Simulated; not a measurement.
How long does PBE0 take for Cd7H20S7?

Cd7H20S7 has 34 atoms, and is taken here with a charge of +1 and with spin multiplicity 2. A run at the PBE0-D4/def2-TZVP level (659 basis functions) needed 18 s, on one NVIDIA H100 GPU and 2 threads of an AMD EPYC 7R13 (Zen 3).

Neighbour distances: Cd–Cd 3.15 to 3.45 Å, Cd–S 2.58 to 3.03 Å, Cd–H 1.68 to 1.94 Å, S–H 1.35 to 1.36 Å. No bond of normal length joins Cd7H18S6 and H2S, which come within 2.20 Å. Single points, run with an electronic-structure code. Settings: def2-TZVP (659 functions); unrestricted; no search from other starts; density fitting; core potential. Hardware for each run: one NVIDIA H100 GPU and 2 threads of an AMD EPYC 7R13 (Zen 3).

Method    Energy (hartree)  Wall time  Notes
PBE-D4    −3972.45277       16 s       started from an earlier run
BHLYP-D4  −3972.97638       18 s       started from an earlier run
PBE0-D4   −3972.60680       18 s

No ratio to PBE-D4 is drawn for BHLYP-D4 or PBE0-D4, because of different settings or a start from an earlier run.

The starting geometry is the same as above. Geometry optimisation, computed with an electronic-structure code. Settings: def2-SVP (443 functions); unrestricted; no search from other starts; density fitting; core potential. r²SCAN-D4 took 3.3 min on one NVIDIA H100 GPU and 2 threads of an AMD EPYC 7R13 (Zen 3). Result: energy −3972.65464 hartree.

The PBE0-D4/def2-TZVP run was launched with:
    dft run in.yaml --threads 2 --pin off --events-out ev --progress --plain --max-ram 32768MiB --backend cuda --devices 0, --max-vram 18GiB

Each time is the wall time of a single run on a host shared with other jobs, which makes it rough. Other jobs may have used the GPU too. The program was a development build of December 2026, and later builds may differ in speed. Results belong to these settings; their convergence is not shown here.
